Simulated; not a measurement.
# The cost of calculations on Li5SbS

The system is a crystal of composition Li5SbS. A run at the r²SCAN level (14 atoms, 6×6×5 k mesh) needed 1.7 min, on 1 thread of an Arm Neoverse V2.

Cell: 14 atoms, space group C2/c, edges of 8.695, 8.695 and 6.201 Å, angles of 90.5°, 90.5° and 147.6°, 17.96 Å³ per atom. Single points with forces, stress, populations and field gradients, computed with an electronic-structure code. Settings: a 6×6×5 k mesh; no spin polarisation. Hardware for each run: 1 thread of an Arm Neoverse V2.
- PBE (plane waves to 420 eV with PAW): 46 s; gap 0.92 eV, pressure −0.3 GPa, largest force 0.042 eV/Å
- r²SCAN (plane waves to 500 eV with PAW): 1.7 min; gap 1.34 eV, pressure −0.3 GPa, largest force 0.089 eV/Å

No cost ratio is given, since the runs differ in settings.

The r²SCAN run was launched with `dft run input.yaml --threads 1 --pin off --max-ram 2560MiB --backend cpu --events-out ev --progress --plain --runs-dir out`.

Times are wall-clock times, each measured once on a shared host, where other jobs can slow it. The program was a development build of December 2026, and later builds may differ in speed. Gaps are read on the k mesh, which can miss the band edges. The results hold for the settings shown, and need not be converged.
